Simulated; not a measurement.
# CH2FGaSe at 2 levels of theory: results, times and hardware

CH2FGaSe (SMILES [F][GaH][CH]=[Se]) has 6 atoms, and is taken here as neutral and with spin multiplicity 1. A run at the r²SCAN-D4/def2-SVP level (102 basis functions) needed 2.3 s, on 2 threads of an Arm Neoverse V1. Every run below took under ten seconds.

Neighbour distances include: C–Se 1.74 Å, Ga–F 1.74 Å, Ga–C 2.05 Å, Ga–H 1.57 Å. Single points, computed with an electronic-structure code. Hardware for each run: 2 threads of an Arm Neoverse V1.
- r²SCAN-D4 (def2-SVP, 102 functions; no search from other starts): 2.3 s; energy −4464.82540 hartree
- HF (STO-3G, 48 functions): 0.43 s; energy −4410.97338 hartree

No ratio is drawn from the two times, since the runs differ in settings.

The r²SCAN-D4/def2-SVP run was launched with `dft run input.yaml --threads 2 --pin off --max-ram 4350MiB --events-out events.jsonl --progress --plain --runs-dir runs`.

Each time is the wall time of a single run on a host shared with other jobs, which makes it rough. The times of the program are those of a development build of December 2026. Unless noted, its times include a search for a lower state from other starts. Results belong to these settings; their convergence is not shown here.
